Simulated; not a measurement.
# How long does PBE0 take for Cs3F2?

Cs3F2 has 5 atoms, and is taken here with a charge of −1 and with spin multiplicity 3, which need not be its ground state. A run at the PBE0-D4/def2-TZVPD level (176 basis functions) finished in 23 s, on 4 threads of an Arm Neoverse V1. Every run below took under a minute.

Neighbour distances: Cs–Cs 4.17 to 4.93 Å, Cs–F 2.61 to 2.76 Å. Single points, computed with an electronic-structure code. Settings: def2-TZVPD (176 functions); unrestricted; no search from other starts; core potential. Each run used 4 threads of an Arm Neoverse V1.
- PBE-D4 (started from an earlier run): 8.5 s; energy −260.27308 hartree
- r²SCAN-D4 (started from an earlier run): 31 s; energy −260.38343 hartree
- PBE0-D4: 23 s; energy −260.24075 hartree

No ratio to PBE-D4 is drawn for r²SCAN-D4 or PBE0-D4, because of different settings or a start from an earlier run. The highest filled level lies above zero in at least one run, where the extra charge is then held only by the finite basis.

The PBE0-D4 run was launched with `dft run in.yaml --threads 4 --pin off --events-out ev --progress --plain --max-ram 3916MiB`.

Each time is the wall time of a single run on a host shared with other jobs, which makes it rough. The program was a development build of December 2026, and later builds may differ in speed. The results hold for the settings shown, and need not be converged.
